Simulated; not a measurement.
# What BLYP and B3LYP cost for SnH6SO3

SnH6SO3 has 11 atoms, and is taken here as neutral and with spin multiplicity 1. A geometry optimisation at the B3LYP-D4/def2-SVP level (116 basis functions) needed 56 s, on 4 threads of an Arm Neoverse V2. Every run below took under a minute.

Neighbour distances at the start: Sn–O 1.98 to 2.00 Å, Sn–H 1.70 Å, S–H 1.36 to 1.38 Å, O–H 0.97 Å. No bond of normal length joins SnH4O3 and H2S, which come within 2.21 Å. Geometry optimisation, computed with an electronic-structure code. Settings: def2-SVP (116 functions); core potential. B3LYP-D4 took 56 s on 4 threads of an Arm Neoverse V2. Result: energy −841.59205 hartree, dipole 2.63 D.

Neighbour distances at the start: Sn–O 2.00 to 2.03 Å, Sn–H 1.71 Å, S–H 1.36 to 1.37 Å, O–H 0.98 Å. No bond of normal length joins SnH4O3 and H2S, which come within 1.93 Å. Geometry optimisation, computed with an electronic-structure code. Settings: def2-SVP (116 functions); core potential. BLYP-D4 took 34 s on 2 threads of an AMD EPYC 9R45 (Zen 5). Result: energy −841.40124 hartree, dipole 2.48 D.

The B3LYP-D4 run was launched with `dft run input.yaml --threads 4 --pin off --max-ram 5120MiB --backend cpu --events-out ev --progress --plain --runs-dir out`.

Times are wall-clock times, each measured once on a shared host, where other jobs can slow it. The times of the program are those of a development build of December 2026. Unless noted, its times include a search for a lower state from other starts. The results hold for the settings shown, and need not be converged.
